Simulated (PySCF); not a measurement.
The cost of calculations on C5H12OSi2

C5H12OSi2 (SMILES C=C(C)[SiH]1CC[SiH2]O1) has 20 atoms, and is taken here as neutral and with spin multiplicity 1. An NMR calculation at the PBE0/pcSseg-1 level (210 basis functions) took 39 s in PySCF, on 1 thread of an Arm Neoverse V2. Every run below took under a minute.

Neighbour distances include: Si–O 1.68 Å, Si–C 1.87 to 1.90 Å, C–C 1.34 to 1.55 Å, Si–H 1.49 to 1.50 Å. NMR calculations, computed with PySCF 2.14.0 (with in-house routines). Settings: pcSseg-1 (210 functions); density fitting. Each one ran with 1 thread of an Arm Neoverse V2.

Method    Mean C shielding (ppm)  Mean H shielding (ppm)  HOMO–LUMO gap (eV)  Wall time  Notes
PBE0      118.6                   28.14                   7.31                39 s       continuum solvent, dichloromethane
mPW1PW91  117.7                   28.28                   7.33                35 s

No ratio is drawn from the two times, since the runs differ in settings.

Each time is the wall time of a single run on a host shared with other jobs, which makes it rough. Results belong to these settings; their convergence is not shown here.
